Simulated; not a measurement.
Timings for AsSe: PBE, CCSD(T) and more

AsSe has 2 atoms, and is taken here with a charge of +1 and with spin multiplicity 3, which need not be its ground state. A run at the CCSD(T)/cc-pVDZ level (54 basis functions) needed 38 s, on 1 thread of an AMD EPYC 7B13 (Zen 3). Every run below took under a minute.

Neighbour distances: As–Se 2.06 Å. Single points, run with an electronic-structure code. Hardware for each run: 1 thread of an AMD EPYC 7B13 (Zen 3).

Method   Basis                      Energy (hartree)  Correlation energy (hartree)  Wall time  Notes
PBE      cc-pVDZ (54 functions)     −4636.29519       –                             11 s       unrestricted
revPBE   cc-pVDZ (54 functions)     −4636.61759       –                             13 s       unrestricted
r²SCAN   cc-pVDZ (54 functions)     −4636.96249       –                             19 s       unrestricted; also forces
HF       cc-pVDZ (54 functions)     −4633.65575       –                             8.5 s      unrestricted
B3LYP    cc-pVDZ (54 functions)     −4637.06277       –                             11 s       unrestricted
PBE0     cc-pVDZ (54 functions)     −4636.43264       –                             9.0 s      unrestricted; also forces
ωB97M-V  cc-pVDZ (54 functions)     −4636.73483       –                             20 s       unrestricted; also forces
B2PLYP   cc-pVDZ (54 functions)     −4636.14701       –                             11 s       28 frozen orbitals; unrestricted
MP2      def2-mTZVP (72 functions)  −4633.87681       −0.17536                      26 s       28 frozen orbitals; restricted open-shell
RPA@PBE  cc-pVDZ (54 functions)     −4633.91783       −0.29057                      17 s       28 frozen orbitals; unrestricted
CCSD(T)  cc-pVDZ (54 functions)     −4633.84729       −0.19154                      38 s       28 frozen orbitals; unrestricted; also forces

No ratio to PBE/cc-pVDZ is drawn for the higher levels, because of different settings or searches for a lower state.

The CCSD(T)/cc-pVDZ run was launched with:
    dft run in.yaml --threads 1 --pin off --events-out ev --progress --plain --max-ram 2393MiB

Times are wall-clock times, each measured once on a shared host, where other jobs can slow it. The times of the program are those of a development build of December 2026. Unless noted, its times include a search for a lower state from other starts. The results hold for the settings shown, and need not be converged.
